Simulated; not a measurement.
# The cost of calculations on CH3MgSi

CH3MgSi has 6 atoms, and is taken here as neutral and with spin multiplicity 2. A run at the CCSD(T)/def2-TZVPP level (147 basis functions) took 86 s, on 2 threads of an Arm Neoverse V1. Every run below took under five minutes.

Neighbour distances: Mg–Si 2.61 Å, Si–C 1.72 Å, Si–H 1.50 Å, C–H 1.09 Å. Single points, run with an electronic-structure code. Settings: def2-TZVPP (147 functions); unrestricted. Hardware for each run: 2 threads of an Arm Neoverse V1.
- PBE-D4: 3.7 s; energy −529.10353 hartree
- r²SCAN-D4: 9.5 s; energy −529.34698 hartree
- B3LYP-D4: 4.3 s; energy −529.47949 hartree
- PBE0-D4: 5.0 s; energy −529.15136 hartree
- ωB97M-V: 14 s; energy −529.36132 hartree
- CCSD(T) (7 frozen orbitals): 86 s; energy −528.62546 hartree, correlation energy −0.51228 hartree

No ratio to PBE-D4 is drawn for the higher levels, because of different settings or searches for a lower state. ⟨S²⟩ of the unrestricted determinant reaches 1.21, against 0.75 for a pure spin state. The T1 diagnostic reaches 0.054, so coupled cluster is less dependable here than usual.

The CCSD(T) run was launched with `dft run in.yaml --threads 2 --pin off --events-out ev --progress --plain --max-ram 4352MiB`.

Each time is the wall time of a single run on a host shared with other jobs, which makes it rough. The program was a development build of December 2026, and later builds may differ in speed. Unless noted, its times include a search for a lower state from other starts. Results belong to these settings; their convergence is not shown here.
